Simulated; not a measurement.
# Al2H2F2: results and run times by method

Al2H2F2 (SMILES [F][Al]([F])[AlH2]) has 6 atoms, and is taken here as neutral and with spin multiplicity 1. A run at the CCSD(T)/def2-TZVPP level (174 basis functions) took 29 s, on 2 threads of an Arm Neoverse V2.

Neighbour distances: Al–Al 2.58 Å, Al–F 1.65 Å, Al–H 1.59 Å. Single points, computed with an electronic-structure code. Settings: def2-TZVPP (174 functions). Each one ran with 2 threads of an Arm Neoverse V2.
- PBE-D4: 1.4 s; energy −685.52221 hartree
- r²SCAN-D4: 3.3 s; energy −685.85000 hartree
- B3LYP-D4: 2.1 s; energy −686.04398 hartree
- PBE0-D4: 2.0 s; energy −685.56727 hartree, HOMO–LUMO gap 4.98 eV
- ωB97M-V: 7.5 s; energy −685.90268 hartree
- CCSD(T) (12 frozen orbitals): 29 s; energy −684.81988 hartree, correlation energy −0.69103 hartree

On like hardware and at like settings, r²SCAN-D4 took about 2.2 times as long as PBE-D4, ωB97M-V about 5.2 times and CCSD(T) about 20 times.

The CCSD(T) run was launched with `dft run in.yaml --threads 2 --pin off --events-out ev --progress --plain --max-ram 4352MiB`.

Times are wall-clock times, each measured once on a shared host, where other jobs can slow it. The program was a development build of December 2026, and later builds may differ in speed. Unless noted, its times include a search for a lower state from other starts. Results belong to these settings; their convergence is not shown here.
